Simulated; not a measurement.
# What LDA and CCSD(T) cost for CH5SiTe

CH5SiTe (SMILES C[SiH2][Te]) has 8 atoms, and is taken here as neutral and with spin multiplicity 2. A run at the CCSD(T)/def2-TZVPP level (193 basis functions) needed 68 s, on 4 threads of an Intel Xeon 6975P-C (Granite Rapids). Every run below took under five minutes.

Neighbour distances: Si–Te 2.49 Å, Si–C 1.87 Å, Si–H 1.49 Å, C–H 1.09 Å. Single points, run with an electronic-structure code. Settings: unrestricted; core potential. Each one ran with 4 threads of an Intel Xeon 6975P-C (Granite Rapids).

| Method | Basis | Energy (hartree) | Correlation energy (hartree) | Dipole (D) | Wall time | Notes |
| --- | --- | --- | --- | --- | --- | --- |
| LDA | def2-TZVPP (193 functions) | −596.70468 | – | – | 2.4 s |  |
| BLYP-D4 | def2-TZVPP (193 functions) | −598.59275 | – | – | 4.0 s |  |
| B97M-V | def2-TZVPP (193 functions) | −598.58107 | – | – | 15 s |  |
| r²SCAN-D4 | def2-TZVPP (193 functions) | −598.71973 | – | 1.46 | 11 s | also forces |
| BHLYP-D4 | def2-TZVPP (193 functions) | −598.59435 | – | – | 6.5 s |  |
| HSE06-D4 | def2-TZVPP (193 functions) | −598.49719 | – | – | 9.0 s |  |
| PBE0-D4 | def2-TZVPP (193 functions) | −598.50864 | – | – | 6.5 s |  |
| B2PLYP | def2-TZVPP (193 functions) | −598.32558 | – | – | 8.5 s | 10 frozen orbitals |
| MP2 | def2-QZVPP (359 functions) | −597.70276 | −0.91949 | – | 26 s | 10 frozen orbitals |
| RPA@PBE | def2-TZVPP (193 functions) | −597.84920 | −1.11859 | – | 7.0 s | 10 frozen orbitals |
| CCSD(T) | def2-TZVPP (193 functions) | −597.54597 | −0.77536 | – | 68 s | 10 frozen orbitals |

No ratio to LDA/def2-TZVPP is drawn for the higher levels, because of different settings or searches for a lower state.

The CCSD(T)/def2-TZVPP run was launched with `dft run in.yaml --threads 4 --pin off --events-out ev --progress --plain --max-ram 10444MiB`.

Times are wall-clock times, each measured once on a host shared with other jobs, which makes it rough. The times of the program are those of a development build of December 2026. Unless noted, its times include a search for a lower state from other starts. Results belong to these settings; their convergence is not shown here.
